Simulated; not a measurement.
# MoH2: results and run times by method

MoH2 has 3 atoms, and is taken here as neutral and with spin multiplicity 1. A run at the BCCD/def2-TZVPP level (84 basis functions) needed 64 s, on 1 thread of an Arm Neoverse N1. Every run below took under five minutes.

Neighbour distances: Mo–H 1.69 Å. Single points, run with an electronic-structure code. Settings: core potential.

| Method | Basis | Energy (hartree) | Correlation energy (hartree) | Wall time | Hardware | Notes |
| --- | --- | --- | --- | --- | --- | --- |
| PBE | def2-TZVPP (84 functions) | −69.26657 | – | 55 s | 1 thread, Arm Neoverse N1 | unrestricted |
| revPBE | def2-TZVPP (84 functions) | −69.31248 | – | 57 s | 1 thread, Arm Neoverse N1 | unrestricted |
| r²SCAN | def2-TZVPP (84 functions) | −69.28477 | – | 1.7 min | 1 thread, Arm Neoverse N1 | unrestricted |
| HF | def2-TZVPP (84 functions) | −68.59232 | – | 14 s | 1 thread, Arm Neoverse N1 | unrestricted |
| B3LYP | def2-TZVPP (84 functions) | −69.28178 | – | 48 s | 1 thread, Arm Neoverse N1 | unrestricted |
| PBE0 | def2-TZVPP (84 functions) | −69.23475 | – | 28 s | 1 thread, Arm Neoverse N1 | unrestricted |
| ωB97M-V | def2-TZVPP (84 functions) | −69.13816 | – | 2.9 min | 1 thread, Arm Neoverse N1 | unrestricted |
| B2PLYP | def2-TZVPP (84 functions) | −69.06304 | – | 71 s | 1 thread, Arm Neoverse N1 | 4 frozen orbitals; unrestricted |
| B2PLYP | def2-QZVPP (141 functions) | −69.06961 | – | 25 s | 1 × NVIDIA H100 + 2 threads, AMD EPYC 7R13 (Zen 3) | 4 frozen orbitals; unrestricted |
| RPA@PBE | def2-TZVPP (84 functions) | −68.89416 | −0.33386 | 74 s | 1 thread, Arm Neoverse N1 | 4 frozen orbitals; unrestricted |
| BCCD | def2-TZVPP (84 functions) | −68.72321 | −0.19522 | 64 s | 1 thread, Arm Neoverse N1 | 4 frozen orbitals; also forces |

No ratio to PBE/def2-TZVPP is drawn for the higher levels, because of different hardware or settings or searches for a lower state. ⟨S²⟩ of the unrestricted determinant reaches 2.00, against 0.00 for a pure spin state.

The BCCD/def2-TZVPP run was launched with `dft run in.yaml --threads 1 --pin off --events-out ev --progress --plain --max-ram 2393MiB`.

Times are wall-clock times, each measured once on a host shared with other jobs, which makes it rough. Other jobs may have used the GPU too. The program was a development build of December 2026, and later builds may differ in speed. Unless noted, its times include a search for a lower state from other starts. The results hold for the settings shown, and need not be converged.
